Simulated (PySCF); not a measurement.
# C7H15GaO at 2 levels of theory: results, times and hardware

C7H15GaO has 24 atoms, and is taken here as neutral and with spin multiplicity 1. An NMR calculation at the PBE0/pcSseg-1 level (252 basis functions) finished in 58 s in PySCF, on 1 thread of an Arm Neoverse V1. Every run below took under a minute.

Neighbour distances: Ga–C 2.00 to 2.30 Å, C–O 1.13 Å, C–C 1.53 Å, C–H 1.10 to 1.11 Å. NMR calculation, run with PySCF 2.14.0 (with in-house routines). Settings: pcSseg-1 (252 functions); density fitting. PBE0 took 58 s on 1 thread of an Arm Neoverse V1. Result: mean C shielding 149.3 ppm, mean H shielding 30.44 ppm, HOMO–LUMO gap 5.07 eV.

The geometry is the same as above. Single point, computed with PySCF 2.14.0 (with in-house routines). Settings: ma-def2-SVP (255 functions); density fitting; continuum solvent, dichloromethane. ωB97X-D3(BJ) took 32 s on 1 thread of an Arm Neoverse V1. Result: energy −2275.49656 hartree, HOMO–LUMO gap 9.82 eV, dipole 1.66 D.

Times are wall-clock times, each measured once on a shared host, where other jobs can slow it. The results hold for the settings shown, and need not be converged.
